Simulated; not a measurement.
# The cost of calculations on HfTi3

The system is a crystal of composition HfTi3. A relaxation of cell and atoms at the r²SCAN level (4 atoms, 4×4×4 k mesh) needed 19 s, on 1 thread of a virtual AMD Turin (Zen 5).

Starting cell: 4 atoms, space group Fm-3m, edges of 4.825 Å, angles of 60°, 19.86 Å³ per atom. Relaxations of cell and atoms, computed with an electronic-structure code. Settings: a 4×4×4 k mesh; no spin polarisation.

| Method | Basis | Relaxed volume (Å³/atom) | Gap (eV) | Wall time | Hardware |
| --- | --- | --- | --- | --- | --- |
| PBE | PAW, 420 eV | 18.46 | none | 7.0 s | 1 thread, Intel Xeon 6975P-C (Granite Rapids) |
| r²SCAN | PAW, 500 eV | 18.40 | none | 19 s | 1 thread, virtual AMD Turin (Zen 5) |

No ratio is drawn from the two times, since the runs differ in hardware and settings.

The r²SCAN run was launched with `dft run input.yaml --threads 1 --pin off --max-ram 3072MiB --backend cpu --events-out ev --progress --plain --runs-dir out`.

Each time is the wall time of a single run on a shared host, where other jobs can slow it. The times of the program are those of a development build of December 2026. The results hold for the settings shown, and need not be converged.
